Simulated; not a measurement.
K2MgF4 at 2 levels of theory: results, times and hardware

The system is a crystal of composition K2MgF4. A relaxation of cell and atoms at the r²SCAN+rVV10 level (7 atoms, 8×8×4 k mesh) needed 73 s, on 4 threads of an Arm Neoverse V1. Every run below took under five minutes.

Starting cell: 7 atoms, space group C2/m, edges of 5.682, 5.682 and 6.594 Å, angles of 116.4°, 116.4° and 32.6°, 14.53 Å³ per atom. Relaxation of cell and atoms, run with an electronic-structure code. Settings: plane waves to 500 eV with PAW; an 8×8×4 k mesh; no spin polarisation. r²SCAN+rVV10 took 73 s on 4 threads of an Arm Neoverse V1. Result: relaxed volume 14.01 Å³/atom, gap 7.50 eV.

Starting cell: 7 atoms, space group C2/m, edges of 6.374, 6.374 and 5.696 Å, angles of 116.4°, 116.4° and 29.9°, 14.65 Å³ per atom. Relaxation of cell and atoms, run with an electronic-structure code. Settings: plane waves to 420 eV with PAW; a 6×6×4 k mesh; no spin polarisation. PBEsol took 49 s on 4 threads of an Arm Neoverse V1. Result: relaxed volume 14.53 Å³/atom, gap 6.41 eV.

The r²SCAN+rVV10 run was launched with:
    dft run input.yaml --threads 4 --pin off --max-ram 4608MiB --backend cpu --events-out ev --progress --plain --runs-dir out

Times are wall-clock times, each measured once on a host shared with other jobs, which makes it rough. The times of the program are those of a development build of December 2026. Gaps are read on the k mesh, which can miss the band edges. Results belong to these settings; their convergence is not shown here.
